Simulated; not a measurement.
# What PBE and CCSD(T) cost for CH7SSi

CH7SSi has 10 atoms, and is taken here with a charge of +1 and with spin multiplicity 1. A run at the CCSD(T)/def2-TZVPP level (213 basis functions) took 97 s, on 2 threads of an Arm Neoverse N1. Every run below took under five minutes.

Neighbour distances: Si–S 2.40 Å, S–H 1.35 Å, Si–H 1.52 Å, C–H 1.09 to 1.12 Å. No bond of normal length joins CH4 and SiH3S, which come within 1.98 Å. Single points, computed with an electronic-structure code. Settings: def2-TZVPP (213 functions). Each run used 2 threads of an Arm Neoverse N1.
- PBE-D4: 3.6 s; energy −729.33920 hartree
- r²SCAN-D4: 8.0 s; energy −729.63216 hartree
- B3LYP-D4: 5.0 s; energy −729.77574 hartree
- PBE0-D4: 5.5 s; energy −729.40618 hartree, HOMO–LUMO gap 5.49 eV
- ωB97M-V: 17 s; energy −729.63428 hartree
- CCSD(T) (11 frozen orbitals): 97 s; energy −728.70336 hartree, correlation energy −0.56656 hartree

On like hardware and at like settings, r²SCAN-D4 took about 2.2 times as long as PBE-D4, ωB97M-V about 4.6 times and CCSD(T) about 27 times.

The CCSD(T) run was launched with `dft run in.yaml --threads 2 --pin off --events-out ev --progress --plain --max-ram 4352MiB`.

Each time is the wall time of a single run on a host shared with other jobs, which makes it rough. The program was a development build of December 2026, and later builds may differ in speed. Unless noted, its times include a search for a lower state from other starts. The results hold for the settings shown, and need not be converged.
